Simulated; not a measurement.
# What LDA and CCSD(T) cost for CH6HfO3

CH6HfO3 (SMILES [CH3][Hf]([OH])([OH])[OH]) has 11 atoms, and is taken here as neutral and with spin multiplicity 1. A run at the CCSD(T)/def2-TZVPP level (264 basis functions) finished in 3.4 min, on 4 threads of an Intel Xeon Platinum 8488C (Sapphire Rapids). Every run below took under five minutes.

Neighbour distances: Hf–O 1.93 Å, Hf–C 2.23 Å, O–H 0.95 Å, C–H 1.10 Å. Single points, computed with an electronic-structure code. Settings: core potential. Each one ran with 4 threads of an Intel Xeon Platinum 8488C (Sapphire Rapids).

| Method | Basis | Energy (hartree) | Correlation energy (hartree) | HOMO–LUMO gap (eV) | Dipole (D) | Wall time | Notes |
| --- | --- | --- | --- | --- | --- | --- | --- |
| LDA | def2-TZVPP (264 functions) | −313.62269 | – | 5.26 | – | 1.1 s |  |
| revPBE-D4 | def2-TZVPP (264 functions) | −315.72130 | – | 5.22 | – | 1.8 s |  |
| B97M-V | def2-TZVPP (264 functions) | −315.68209 | – | 5.62 | – | 6.0 s |  |
| r²SCAN-D4 | def2-TZVPP (264 functions) | −315.63568 | – | 6.09 | 2.28 | 3.5 s | also forces |
| HSE06-D4 | def2-TZVPP (264 functions) | −315.42760 | – | 6.50 | – | 2.6 s |  |
| PBE0-D4 | def2-TZVPP (264 functions) | −315.44209 | – | 7.24 | – | 2.3 s |  |
| r²SCAN0-D4 | def2-TZVPP (264 functions) | −315.55066 | – | 7.78 | – | 3.2 s |  |
| PBE-QIDH | def2-TZVPP (264 functions) | −315.32487 | – | – | – | 4.6 s | 4 frozen orbitals |
| MP2 | def2-QZVPP (489 functions) | −315.13813 | −1.35586 | – | – | 15 s | 4 frozen orbitals |
| RPA@PBE | def2-TZVPP (264 functions) | −315.58375 | −1.88840 | – | – | 5.5 s | 4 frozen orbitals |
| CCSD(T) | def2-TZVPP (264 functions) | −315.06384 | −1.29523 | – | – | 3.4 min | 4 frozen orbitals |

On like hardware and at like settings, PBE-QIDH/def2-TZVPP took about 4.0 times as long as LDA/def2-TZVPP, RPA@PBE/def2-TZVPP about 4.8 times and CCSD(T)/def2-TZVPP about 170 times. No ratio to LDA/def2-TZVPP is drawn for r²SCAN-D4/def2-TZVPP or MP2/def2-QZVPP, since the runs differ in settings.

The CCSD(T)/def2-TZVPP run was launched with `dft run in.yaml --threads 4 --pin off --events-out ev --progress --plain --max-ram 10444MiB`.

Each time is the wall time of a single run on a shared host, where other jobs can slow it. The program was a development build of December 2026, and later builds may differ in speed. Unless noted, its times include a search for a lower state from other starts. Results belong to these settings; their convergence is not shown here.
